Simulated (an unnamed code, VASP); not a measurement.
# BaO: results and run times by method

The system is a crystal of composition BaO.

Cell: 2 atoms, space group Fm-3m, edges of 3.920 Å, angles of 60°, 21.30 Å³ per atom. Single points, computed with the unnamed code. Settings: no spin polarisation.

| Method | Basis | k mesh | Gap (eV) | Pressure (GPa) | Correlation energy (eV/atom) | Wall time | Hardware | Notes |
| --- | --- | --- | --- | --- | --- | --- | --- | --- |
| PBE | PAW (an earlier set), 420 eV | 6×6×6 | 2.05 | 1.2 | – | 0.72 s | 4 threads, Arm Neoverse N1 | also forces and stress |
| r²SCAN | PAW, 500 eV | 6×6×6 | 2.38 | 0.0 | – | 1.6 s | 2 threads, Arm Neoverse V1 | also forces and stress |
| HF | PAW, 420 eV | 6×6×6 | 10.67 | 4.0 | – | 2.1 min | 1 × NVIDIA H100 + 2 threads, AMD EPYC 7R13 (Zen 3) | also forces, stress, bands on a path and fields on a grid |
| HSE06 | PAW, 420 eV | 6×6×6 | 3.32 | −0.5 | – | 24 s | 1 × NVIDIA H100 + 2 threads, AMD EPYC 7R13 (Zen 3) | also forces, stress and bands on a path |
| PBE0 | PAW, 420 eV | 6×6×6 | 4.05 | −0.5 | – | 91 s | 1 × NVIDIA H100 + 2 threads, AMD EPYC 7R13 (Zen 3) | also forces, stress and bands on a path |
| RPA@PBE | norm-conserving potentials, 1240 eV | 4×4×4 | – | – | −13.599 | 2.4 min | 1 × NVIDIA H100 + 2 threads, AMD EPYC 7R13 (Zen 3) | response to 345 eV, extrapolated |
| G₀W₀@HSE06 | PAW, 420 eV | 6×6×6 | 3.93 | – | – | 2.1 min | 1 × NVIDIA H100 + 2 threads, AMD EPYC 7R13 (Zen 3) | 315 empty bands; screening to 220 eV; contour deformation |
| G₀W₀@PBE | PAW, 420 eV | 6×6×6 | 3.39 | – | – | 36 s | 1 × NVIDIA H100 + 2 threads, AMD EPYC 7R13 (Zen 3) | 579 empty bands; screening to 300 eV; contour deformation |
| G₀W₀@PBE0 | PAW, 420 eV | 6×6×6 | 4.16 | – | – | 2.7 min | 1 × NVIDIA H100 + 2 threads, AMD EPYC 7R13 (Zen 3) | 315 empty bands; screening to 220 eV; contour deformation |

No ratio to PBE is drawn for the higher levels, since the runs differ in hardware and settings. The 3.93 eV of G₀W₀@HSE06 is a quasiparticle gap; its starting point has 3.32 eV.

Another cell: 2 atoms, space group Fm-3m, edges of 3.889 Å, angles of 60°, 20.80 Å³ per atom. Single points, computed with VASP 6.6.1. Settings: no spin polarisation.

| Method | Basis | k mesh | Gap (eV) | Lowest direct exciton (eV) | Pressure (GPa) | Correlation energy (eV/atom) | Hardware | Notes |
| --- | --- | --- | --- | --- | --- | --- | --- | --- |
| PBE | PAW (Ba_sv_GW, O_GW), 500 eV | 4×4×4 | 1.97 | – | – | – | 1 MPI rank, Intel Xeon Platinum 8175M (Skylake) |  |
| r²SCAN-D4 | PAW (Ba_sv, O), 660 eV | 4×4×4 | 2.23 | – | 3.1 | – | 1 MPI rank, AMD EPYC 7R13 (Zen 3) | also fields on a grid |
| B3LYP | PAW (Ba_sv, O), 450 eV | 6×6×6 | 3.62 | – | – | – | 4 MPI ranks, Intel Xeon Platinum 8488C (Sapphire Rapids) | PRECFOCK = Fast; also bands on a path |
| RPA@PBE | PAW (Ba_sv_GW, O_GW), 450 eV | 2×2×2 | – | – | – | −12.282 | 4 MPI ranks, Intel Xeon Platinum 8375C (Ice Lake) | response to 300 eV, extrapolated; PRECFOCK = Fast |
| G₀W₀@PBE | PAW (Ba_sv_GW, O_GW), 500 eV | 4×4×4 | 3.06 | – | – | – | 4 MPI ranks, Intel Xeon 6975P-C (Granite Rapids) | 200 bands; screening to 160 eV; PRECFOCK = Fast |
| evGW₀@PBE | PAW (Ba_sv_GW, O_GW), 450 eV | 4×4×4 | 3.29 | – | – | – | 1 MPI rank, Intel Xeon 6975P-C (Granite Rapids) | 132 bands; screening to 120 eV; 4 iterations; PRECFOCK = Fast |
| G₀W₀+BSE@PBEsol | PAW (Ba_sv_GW, O_GW), 450 eV | 5×5×5 | 3.48 | 2.99 | – | – | 1 MPI rank, Intel Xeon Platinum 8488C (Sapphire Rapids) | 265 bands; screening to 150 eV; BSE over 3 filled and 6 empty bands; PRECFOCK = Fast in GW |

The 3.06 eV of G₀W₀@PBE is a quasiparticle gap; its starting point has 1.97 eV. The exciton of G₀W₀+BSE@PBEsol is to be compared with that run's direct quasiparticle gap of 3.67 eV.

The starting cell is the same as just above. Relaxations of cell and atoms, run with the unnamed code. Settings: no spin polarisation. Each run used 2 threads of an Arm Neoverse V1.

| Method | Basis | k mesh | Relaxed volume (Å³/atom) | Gap (eV) | Wall time |
| --- | --- | --- | --- | --- | --- |
| PBE | PAW, 420 eV | 9×9×9 | 21.64 | 2.18 | 6.9 s |
| r²SCAN | PAW (an earlier set), 500 eV | 8×8×8 | 21.30 | 2.38 | 7.9 s |
| B3LYP | PAW, 420 eV | 4×4×4 | 21.94 | 3.87 | 45 s |

No ratio to PBE is drawn for r²SCAN or B3LYP, since the runs differ in settings.

Each step of the G₀W₀+BSE@PBEsol run was launched with `mpirun -np 1 vasp_std > vasp.out`.

Times are wall-clock times, each measured once on a host shared with other jobs, which makes it rough. Other jobs may have used the GPU too. The unnamed code was a development build of December 2026, and later builds may differ in speed. Gaps are read on the k mesh, which can miss the band edges. The 2×2×2 mesh is coarse, and a denser one would cost more. Results belong to these settings; their convergence is not shown here.
